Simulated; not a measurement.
The cost of calculations on ScTeI

The system is a crystal of composition ScTeI. A run at the r²SCAN level (3 atoms, 12×12×4 k mesh) took 97 s, on 1 thread of an Intel Xeon 6975P-C (Granite Rapids). Every run below took under five minutes.

Cell: 3 atoms, space group P3m1, edges of 4.138, 4.138 and 7.506 Å, angles of 90°, 90° and 120°, 37.10 Å³ per atom. Single points with forces, stress, bands on a path, DOS, Bader charges and populations, run with an electronic-structure code. Settings: a 12×12×4 k mesh; no spin polarisation. Each run used 1 thread of an Intel Xeon 6975P-C (Granite Rapids).

Method  Basis        Gap (eV)  Pressure (GPa)  Largest force (eV/Å)  Wall time  Notes
PBE     PAW, 420 eV  1.32      0.0             0.004                 63 s       also fields on a grid
r²SCAN  PAW, 500 eV  1.64      −0.3            0.068                 97 s

No cost ratio is given, since the runs differ in settings.

The r²SCAN run was launched with:
    dft run input.yaml --threads 1 --pin off --max-ram 2560MiB --backend cpu --events-out ev --progress --plain --runs-dir out

Each time is the wall time of a single run on a host shared with other jobs, which makes it rough. The program was a development build of December 2026, and later builds may differ in speed. Gaps are read on the k mesh, which can miss the band edges. Results belong to these settings; their convergence is not shown here.
